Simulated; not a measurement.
# Timings for InSiNH4ClF: HF and r²SCAN

InSiNH4ClF has 9 atoms, and is taken here as neutral and with spin multiplicity 1. A run at the r²SCAN-D4/def2-SVP level (110 basis functions) needed 3.0 s, on 2 threads of an Intel Xeon Platinum 8375C (Ice Lake).

Neighbour distances include: In–Cl 2.69 Å, In–Si 2.79 Å, Si–Cl 2.40 Å, Si–F 1.69 Å. No bond of normal length joins InSiHClF and NH3, which come within 2.72 Å. Single points, run with an electronic-structure code. Each one ran with 2 threads of an Intel Xeon Platinum 8375C (Ice Lake).
- r²SCAN-D4 (def2-SVP, 110 functions; no search from other starts; core potential): 3.0 s; energy −1096.52388 hartree, HOMO–LUMO gap 3.46 eV
- HF (STO-3G, 59 functions): 1.1 s; energy −6577.18829 hartree

No ratio is drawn from the two times, since the runs differ in settings.

The r²SCAN-D4/def2-SVP run was launched with `dft run input.yaml --threads 2 --pin off --max-ram 4350MiB --events-out events.jsonl --progress --plain --runs-dir runs`.

Each time is the wall time of a single run on a host shared with other jobs, which makes it rough. The times of the program are those of a development build of December 2026. Unless noted, its times include a search for a lower state from other starts. The results hold for the settings shown, and need not be converged.
